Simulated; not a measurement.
# C2H6CdClN: results and run times by method

C2H6CdClN has 11 atoms, and is taken here as neutral and with spin multiplicity 1. A run at the r²SCAN-D4/def2-SVP level (121 basis functions) finished in 2.8 s, on 2 threads of an Arm Neoverse V2. Every run below took under ten seconds.

Neighbour distances include: Cd–Cl 2.39 Å, Cd–N 2.55 Å, Cd–C 2.16 Å, C–N 1.14 Å. No bond of normal length joins C2H4CdClN, H and H, which come within 0.82 Å. Single points, computed with an electronic-structure code. Hardware for each run: 2 threads of an Arm Neoverse V2.

| Method | Basis | Energy (hartree) | HOMO–LUMO gap (eV) | Wall time | Notes |
| --- | --- | --- | --- | --- | --- |
| r²SCAN-D4 | def2-SVP (121 functions) | −762.17481 | 4.99 | 2.8 s | no search from other starts; core potential |
| HF | STO-3G (57 functions) | −5998.22680 | – | 0.54 s |  |

No cost ratio is given, since the runs differ in settings.

The r²SCAN-D4/def2-SVP run was launched with `dft run input.yaml --threads 2 --pin off --max-ram 5220MiB --events-out events.jsonl --progress --plain --runs-dir runs`.

Each time is the wall time of a single run on a shared host, where other jobs can slow it. The program was a development build of December 2026, and later builds may differ in speed. Unless noted, its times include a search for a lower state from other starts. The results hold for the settings shown, and need not be converged.
